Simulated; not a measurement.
# The cost of calculations on Zn6H18O6

Zn6H18O6 has 30 atoms, and is taken here with a charge of −1 and with spin multiplicity 2. A run at the PBE0-D4/def2-TZVP level (582 basis functions) took 10 s, on one NVIDIA H100 GPU and 2 threads of an AMD EPYC 7R13 (Zen 3).

Neighbour distances: Zn–O 2.05 to 2.14 Å, Zn–H 1.56 Å, O–H 0.98 Å, H–H 0.77 Å. No bond of normal length joins Zn6H12O6, H2, H2 and H2, which come within 2.19 Å. Single points, run with an electronic-structure code. Settings: def2-TZVP (582 functions); unrestricted; no search from other starts; density fitting. Hardware for each run: one NVIDIA H100 GPU and 2 threads of an AMD EPYC 7R13 (Zen 3).
- BLYP-D4 (started from an earlier run): 11 s; energy −11139.41824 hartree
- PBE-D4 (started from an earlier run): 5.5 s; energy −11136.86765 hartree
- PBE0-D4: 10 s; energy −11136.97925 hartree

No ratio to PBE-D4 is drawn for PBE0-D4, since the runs differ in settings. The highest filled level lies above zero in at least one run, where the extra charge is then held only by the finite basis.

The PBE0-D4 run was launched with `dft run in.yaml --threads 2 --pin off --events-out ev --progress --plain --max-ram 31744MiB --backend cuda --devices 0, --max-vram 18GiB`.

Times are wall-clock times, each measured once on a shared host, where other jobs can slow it. Other jobs may have used the GPU too. The program was a development build of December 2026, and later builds may differ in speed. Results belong to these settings; their convergence is not shown here.
